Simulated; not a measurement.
# C34H30O6Si2 at 4 levels of theory: results, times and hardware

C34H30O6Si2 (SMILES C[Si](C)(C)C#Cc1ccc(-c2ccc(-c3ccc(-c4ccc(-c5ccc(-c6ccc(C#C[Si](C)(C)C)o6)o5)o4)o3)o2)o1) has 72 atoms, and is taken here as neutral and with spin multiplicity 1. A run at the PBE0-D4/def2-TZVP level (1494 basis functions) finished in 13 s, on one NVIDIA H100 GPU and 4 threads of an AMD EPYC 7R13 (Zen 3), building on an earlier run. Every run below took under a minute.

Neighbour distances: Si–C 1.85 to 1.89 Å, C–O 1.36 to 1.38 Å, C–C 1.24 to 1.44 Å, C–H 1.09 to 1.11 Å. Single points, run with an electronic-structure code. Settings: no search from other starts. Each one ran with one NVIDIA H100 GPU and 4 threads of an AMD EPYC 7R13 (Zen 3).
- PBE-D4 (def2-TZVP, 1494 functions; density fitting; started from an earlier run; also forces): 12 s; energy −2342.25554 hartree, HOMO–LUMO gap 1.61 eV, dipole 0.22 D
- r²SCAN-D4 (def2-TZVP, 1494 functions; density fitting; started from an earlier run): 12 s; energy −2343.61390 hartree, HOMO–LUMO gap 1.71 eV
- PBE0-D4 (def2-TZVP, 1494 functions; density fitting; started from an earlier run; also forces): 13 s; energy −2342.37711 hartree, HOMO–LUMO gap 2.86 eV, dipole 0.21 D
- PBE-QIDH (STO-3G, 248 functions; 50 frozen orbitals; also forces): 15 s; energy −2311.12785 hartree

No ratio to PBE-D4/def2-TZVP is drawn for r²SCAN-D4/def2-TZVP, PBE0-D4/def2-TZVP or PBE-QIDH/STO-3G, because of different settings or a start from an earlier run.

The PBE0-D4/def2-TZVP run was launched with `dft run in.yaml --threads 4 --pin off --events-out ev --progress --plain --max-ram 66560MiB --backend cuda --devices 0, --max-vram 37GiB`.

Each time is the wall time of a single run on a host shared with other jobs, which makes it rough. Other jobs may have used the GPU too. The times of the program are those of a development build of December 2026. Results belong to these settings; their convergence is not shown here.
